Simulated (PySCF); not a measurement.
# C4H14BNS: results and run times by method

C4H14BNS (SMILES CS[BH2-][N+](C)(C)C) has 21 atoms, and is taken here as neutral and with spin multiplicity 1. An NMR calculation at the PBE0/pcSseg-1 level (196 basis functions) needed 38 s in PySCF, on 1 thread of an Arm Neoverse V2. Every run below took under a minute.

Neighbour distances include: C–S 1.82 Å, B–S 1.91 Å, C–N 1.46 Å, B–N 1.65 Å. NMR calculations with field gradients, run with PySCF 2.14.0 (with in-house routines). Settings: pcSseg-1 (196 functions); density fitting. Each one ran with 1 thread of an Arm Neoverse V2.

| Method | Mean C shielding (ppm) | Mean H shielding (ppm) | HOMO–LUMO gap (eV) | Wall time | Notes |
| --- | --- | --- | --- | --- | --- |
| CAM-B3LYP | 142.1 | 29.36 | 8.65 | 51 s |  |
| PBE0 | 144.2 | 29.27 | 6.52 | 38 s | also fields on a grid |

No cost ratio is given, since the runs differ in settings.

Each time is the wall time of a single run on a host shared with other jobs, which makes it rough. Results belong to these settings; their convergence is not shown here.
